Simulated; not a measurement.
# Timings for Zr2S2: PBE, PBE0 and more

Zr2S2 has 4 atoms, and is taken here as neutral and with spin multiplicity 3, which need not be its ground state. A run at the PBE0-D4/def2-TZVP level (154 basis functions) took 16 s, on 4 threads of an Arm Neoverse V2.

Neighbour distances: Zr–Zr 2.65 Å, Zr–S 2.40 Å. Single points, computed with an electronic-structure code. Settings: def2-TZVP (154 functions); unrestricted; no search from other starts; core potential. Each one ran with 4 threads of an Arm Neoverse V2.
- PBE-D4 (started from an earlier run): 4.1 s; energy −890.30210 hartree
- r²SCAN-D4 (started from an earlier run): 26 s; energy −890.59380 hartree
- PBE0-D4: 16 s; energy −890.29876 hartree

No ratio to PBE-D4 is drawn for r²SCAN-D4 or PBE0-D4, because of different settings or a start from an earlier run.

The PBE0-D4 run was launched with `dft run in.yaml --threads 4 --pin off --events-out ev --progress --plain --max-ram 3916MiB`.

Each time is the wall time of a single run on a shared host, where other jobs can slow it. The program was a development build of December 2026, and later builds may differ in speed. Results belong to these settings; their convergence is not shown here.
